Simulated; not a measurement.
# C4H12NP: results and run times by method

C4H12NP (SMILES CPCN(C)C) has 18 atoms, and is taken here as neutral and with spin multiplicity 1. A run at the r²SCAN-D4/def2-SVP level (148 basis functions) took 2.1 s, on 4 threads of an Arm Neoverse V1. Every run below took under ten seconds.

Neighbour distances: C–P 1.85 to 1.90 Å, C–N 1.43 to 1.45 Å, P–H 1.40 Å, C–H 1.09 to 1.10 Å. Single points, computed with an electronic-structure code. Each run used 4 threads of an Arm Neoverse V1.

| Method | Basis | Energy (hartree) | Wall time | Notes |
| --- | --- | --- | --- | --- |
| r²SCAN-D4 | def2-SVP (148 functions) | −555.30408 | 2.1 s | no search from other starts |
| HF | STO-3G (46 functions) | −547.26823 | 0.20 s |  |

No ratio is drawn from the two times, since the runs differ in settings.

The r²SCAN-D4/def2-SVP run was launched with `dft run input.yaml --threads 4 --pin off --max-ram 7830MiB --events-out events.jsonl --progress --plain --runs-dir runs`.

Times are wall-clock times, each measured once on a shared host, where other jobs can slow it. The program was a development build of December 2026, and later builds may differ in speed. Unless noted, its times include a search for a lower state from other starts. Results belong to these settings; their convergence is not shown here.
